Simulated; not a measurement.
# WZn3Pb3P2O14 at 2 levels of theory: results, times and hardware

The system is a periodic cell of composition WZn3Pb3P2O14. A run at the r²SCAN level (23 atoms, 3×3×5 k mesh) took 2.2 min, on 1 thread of an Arm Neoverse V2.

Cell: 23 atoms, space group P321, edges of 8.415, 8.415 and 5.170 Å, angles of 90°, 90° and 120°, 13.79 Å³ per atom. Single points with forces, stress, populations and field gradients, computed with an electronic-structure code. Settings: a 3×3×5 k mesh. Each one ran with 1 thread of an Arm Neoverse V2.

| Method | Basis | Gap (eV) | Pressure (GPa) | Largest force (eV/Å) | Wall time | Notes |
| --- | --- | --- | --- | --- | --- | --- |
| PBE+SOC | fully relativistic PAW, 420 eV | 3.09 | 3.0 | 0.068 | 13 min | noncollinear spin |
| r²SCAN | PAW, 500 eV | 3.54 | −2.0 | 0.622 | 2.2 min | no spin polarisation |

No cost ratio is given, since the runs differ in settings.

The r²SCAN run was launched with `dft run input.yaml --threads 1 --pin off --max-ram 3072MiB --backend cpu --events-out ev --progress --plain --runs-dir out`.

Each time is the wall time of a single run on a host shared with other jobs, which makes it rough. The program was a development build of December 2026, and later builds may differ in speed. With spin, its times can include a search for a lower state. Gaps are read on the k mesh, which can miss the band edges. Results belong to these settings; their convergence is not shown here.
